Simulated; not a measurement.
C3H10GeO3 at 9 levels of theory: results, times and hardware

C3H10GeO3 has 17 atoms, and is taken here as neutral and with spin multiplicity 1. A run at the CCSD(T)/def2-SVP level (166 basis functions) needed 97 s, on 4 threads of an Intel Xeon at 2.5 GHz, building on an earlier run. Every run below took under five minutes.

Neighbour distances: Ge–O 1.77 to 1.78 Å, C–O 1.41 to 1.42 Å, Ge–H 1.53 Å, C–H 1.10 to 1.11 Å. Single points, run with an electronic-structure code. Settings: no search from other starts; started from an earlier run. Each one ran with 4 threads of an Intel Xeon at 2.5 GHz.

Method     Basis                      Energy (hartree)  Correlation energy (hartree)  HOMO–LUMO gap (eV)  Dipole (D)  Wall time  Notes
PBE-D4     def2-TZVP (294 functions)  −2422.47483       –                             5.96                –           6.5 s
revPBE-D4  def2-TZVP (294 functions)  −2422.94849       –                             6.03                –           6.0 s
r²SCAN-D4  def2-TZVP (294 functions)  −2422.99734       –                             6.70                –           9.5 s
HF         def2-TZVP (294 functions)  −2419.56526       –                             15.71               –           7.5 s
PBE0-D4    def2-TZVP (294 functions)  −2422.54591       –                             8.62                1.21        16 s       also forces
MP2        def2-TZVP (294 functions)  −2421.02654       −1.46126                      –                   –           14 s       15 frozen orbitals
RPA@PBE    def2-TZVP (294 functions)  −2421.77579       −2.31367                      –                   –           16 s       15 frozen orbitals
CCSD(T)    def2-SVP (166 functions)   −2420.18606       −1.29824                      –                   –           97 s       15 frozen orbitals

No ratio to PBE-D4/def2-TZVP is drawn for the higher levels, because of different settings or a start from an earlier run.

Another geometry was used too. Neighbour distances: Ge–O 1.77 Å, C–O 1.40 Å, Ge–H 1.52 Å, C–H 1.10 to 1.11 Å. Single points, run with an electronic-structure code. Settings: def2-TZVPP.

Method   Energy (hartree)  Dipole (D)  Wall time  Hardware                                            Notes
PBE-D4   −2422.47738       1.38        2.3 s      8 threads, Intel Xeon 6975P-C (Granite Rapids)      also forces
B2PLYP   −2422.56621       –           5.7 s      8 threads, Intel Xeon 6975P-C (Granite Rapids)
CCSD(T)  −2421.15658       –           10 s       1 × NVIDIA H100 + 4 threads, AMD EPYC 7R13 (Zen 3)

No ratio to PBE-D4 is drawn for B2PLYP or CCSD(T), since the runs differ in hardware or settings.

The CCSD(T)/def2-SVP run was launched with:
    dft run in.yaml --threads 4 --pin off --events-out ev --progress --plain --max-ram 4787MiB

Times are wall-clock times, each measured once on a shared host, where other jobs can slow it. Other jobs may have used the GPU too. The times of the program are those of a development build of December 2026. Unless noted, its times include a search for a lower state from other starts. The results hold for the settings shown, and need not be converged.
